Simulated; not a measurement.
# CH3Ti at 12 levels of theory: results, times and hardware

CH3Ti has 5 atoms, and is taken here as neutral and with spin multiplicity 2. A run at the CCSDT(Q)/def2-SVP level (60 basis functions) finished in 5.7 min, on 1 thread of an Arm Neoverse V2.

Neighbour distances: Ti–C 2.06 Å, C–H 1.10 Å. Single points, run with an electronic-structure code. Settings: def2-SVP (60 functions). Hardware for each run: 1 thread of an Arm Neoverse V2.

| Method | Energy (hartree) | Correlation energy (hartree) | Dipole (D) | Wall time | Notes |
| --- | --- | --- | --- | --- | --- |
| PBE | −888.82844 | – | – | 42 s | unrestricted |
| r²SCAN | −889.05660 | – | 1.16 | 86 s | unrestricted; also forces |
| HF | −887.83948 | – | – | 12 s | unrestricted |
| B3LYP | −889.13958 | – | – | 66 s | unrestricted |
| HSE06 | −888.85221 | – | – | 34 s | unrestricted |
| r²SCAN0 | −889.03453 | – | – | 1.7 min | unrestricted |
| B2PLYP | −888.80448 | – | – | 2.3 min | 10 frozen orbitals; unrestricted |
| RPA@PBE | −888.19183 | −0.41026 | – | 54 s | 10 frozen orbitals; unrestricted |
| SC-NEVPT2(9,9) | −888.01633 | – | – | 45 s | frozen core; restricted open-shell |
| CCSD(T) | −888.06476 | −0.25949 | – | 1.8 min | 10 frozen orbitals; restricted open-shell; also forces |
| CCSDT(Q) | −888.06711 | −0.26185 | – | 5.7 min | 10 frozen orbitals; restricted open-shell |

No ratio to PBE is drawn for the higher levels, because of different settings or searches for a lower state. ⟨S²⟩ of the unrestricted determinant reaches 1.76, against 0.75 for a pure spin state. CCSDT(Q) lies 2.35 millihartree below CCSD(T).

Another geometry was used too. Neighbour distances: Ti–C 2.07 Å, C–H 1.04 to 1.10 Å. The geometry need not be a minimum. Single points, run with an electronic-structure code. Settings: def2-SVP (60 functions). Each run used 1 thread of an Arm Neoverse V2.

| Method | Energy (hartree) | Correlation energy (hartree) | Wall time | Notes |
| --- | --- | --- | --- | --- |
| PBE | −888.82007 | – | 42 s | unrestricted |
| MP2 | −891.71896 | −0.21003 | 17 s | 10 frozen orbitals; restricted open-shell; scalar-relativistic; also forces |

No ratio is drawn from the two times, since the runs differ in settings. ⟨S²⟩ of the unrestricted determinant reaches 1.37, against 0.75 for a pure spin state.

The CCSDT(Q) run was launched with `dft run in.yaml --threads 1 --pin off --events-out ev --progress --plain --max-ram 2393MiB`.

Times are wall-clock times, each measured once on a shared host, where other jobs can slow it. The times of the program are those of a development build of December 2026. Unless noted, its times include a search for a lower state from other starts. Results belong to these settings; their convergence is not shown here.
